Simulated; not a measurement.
# The cost of calculations on NaScB4H16

The system is a periodic cell of composition NaScB4H16. A run at the r²SCAN level (44 atoms, 4×4×3 k mesh) took 1.9 min, on 1 thread of an Arm Neoverse V1. Every run below took under five minutes.

Cell: 44 atoms, space group Cmcm, edges of 7.197, 7.197 and 8.735 Å, angles of 90°, 90° and 110.3°, 9.65 Å³ per atom. Single points with forces, stress, populations and field gradients, run with an electronic-structure code. Settings: a 4×4×3 k mesh; no spin polarisation. Each one ran with 1 thread of an Arm Neoverse V1.

| Method | Basis | Gap (eV) | Pressure (GPa) | Largest force (eV/Å) | Wall time |
| --- | --- | --- | --- | --- | --- |
| PBE | PAW, 420 eV | 4.88 | 0.3 | 0.071 | 55 s |
| r²SCAN | PAW, 500 eV | 5.31 | −0.9 | 0.193 | 1.9 min |

No ratio is drawn from the two times, since the runs differ in settings.

The r²SCAN run was launched with `dft run input.yaml --threads 1 --pin off --max-ram 2560MiB --backend cpu --events-out ev --progress --plain --runs-dir out`.

Each time is the wall time of a single run on a host shared with other jobs, which makes it rough. The times of the program are those of a development build of December 2026. Gaps are read on the k mesh, which can miss the band edges. Results belong to these settings; their convergence is not shown here.
